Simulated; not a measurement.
# Mo31S63F: results and run times by method

The system is a supercell of composition Mo31S63F with a charge of −1 per cell. A run at the HSE06 level (95 atoms, 1×1×1 shifted k mesh) needed 2.3 min, on one NVIDIA H100 GPU and 4 threads of an AMD EPYC 7R13 (Zen 3), building on an earlier run. Every run below took under five minutes.

Cell: 95 atoms, edges of 12.489, 12.489 and 12.083 Å, angles of 90°, 90° and 120°, 17.18 Å³ per atom. Single points with forces, computed with an electronic-structure code. Settings: spin-polarised; total moment held. Each one ran with one NVIDIA H100 GPU and 4 threads of an AMD EPYC 7R13 (Zen 3).
- PBE (plane waves to 420 eV with PAW (an earlier set); 2×2×2 shifted mesh; started from an earlier run; also populations, field gradients and analysis of states): 49 s; gap 0.14 eV, largest force 0.107 eV/Å, net moment 2.00 μB
- r²SCAN (plane waves to 500 eV with PAW (an earlier set); 1×1×1 shifted mesh): 11 s; gap 0.32 eV, largest force 0.216 eV/Å, net moment 2.00 μB
- HSE06 (plane waves to 420 eV with PAW (an earlier set); 1×1×1 shifted mesh; started from an earlier run; also populations, field gradients and analysis of states): 2.3 min; gap 0.72 eV, largest force 0.573 eV/Å, net moment 2.00 μB

No ratio to PBE is drawn for r²SCAN or HSE06, since the runs differ in settings.

Times are wall-clock times, each measured once on a host shared with other jobs, which makes it rough. Other jobs may have used the GPU too. The times of the program are those of a development build of December 2026. With spin, its times can include a search for a lower state. Gaps lie between the cell's highest filled and lowest empty level on the k mesh. The results hold for the settings shown, and need not be converged.
